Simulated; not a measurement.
The cost of calculations on Y5Si3C

The system is a crystal of composition Y5Si3C. A run at the r²SCAN level (18 atoms, 5×5×5 k mesh) needed 2.3 min, on 1 thread of an Arm Neoverse V1. Every run below took under five minutes.

Cell: 18 atoms, space group P6_3/mcm, edges of 8.450, 8.450 and 6.467 Å, angles of 90°, 90° and 120°, 22.22 Å³ per atom. Single points with forces, stress, populations and field gradients, run with an electronic-structure code. Settings: a 5×5×5 k mesh; no spin polarisation. Hardware for each run: 1 thread of an Arm Neoverse V1.

Method  Basis        Gap (eV)  Pressure (GPa)  Largest force (eV/Å)  Wall time
PBE     PAW, 420 eV  none      −0.4            0.076                 71 s
r²SCAN  PAW, 500 eV  none      −0.1            0.194                 2.3 min

No cost ratio is given, since the runs differ in settings.

The r²SCAN run was launched with:
    dft run input.yaml --threads 1 --pin off --max-ram 2560MiB --backend cpu --events-out ev --progress --plain --runs-dir out

Each time is the wall time of a single run on a shared host, where other jobs can slow it. The times of the program are those of a development build of December 2026. Results belong to these settings; their convergence is not shown here.
